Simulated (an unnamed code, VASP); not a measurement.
What r²SCAN cost for LaYH6

The system is a crystal of composition LaYH6. A relaxation of cell and atoms at the r²SCAN+rVV10 level (8 atoms, 8×8×8 k mesh) needed 62 s in the unnamed code, on 4 threads of an Arm Neoverse V2.

Starting cell: 8 atoms, space group C2/m, edges of 3.804, 3.671 and 6.446 Å, angles of 73.5°, 87.8° and 61.2°, 9.38 Å³ per atom. Relaxation of cell and atoms, run with the unnamed code. Settings: plane waves to 500 eV with PAW; an 8×8×8 k mesh; no spin polarisation. r²SCAN+rVV10 took 62 s on 4 threads of an Arm Neoverse V2. Result: relaxed volume 9.64 Å³/atom, gap 0.62 eV.

The cell is the same as at the start above. Single point with forces and stress, computed with VASP 6.6.1. Settings: plane waves to 500 eV with PAW (H, La, Y_sv); a 6×6×6 k mesh; no spin polarisation; PBEsol. Result: gap 0.23 eV, pressure −0.2 GPa.

A busy host probably lengthened the run of PBEsol.

The r²SCAN+rVV10 run was launched with:
    dft run input.yaml --threads 4 --pin off --max-ram 4608MiB --backend cpu --events-out ev --progress --plain --runs-dir out

Times are wall-clock times, each measured once on a shared host, where other jobs can slow it. The times of the unnamed code are those of a development build of December 2026. Gaps are read on the k mesh, which can miss the band edges. Results belong to these settings; their convergence is not shown here.
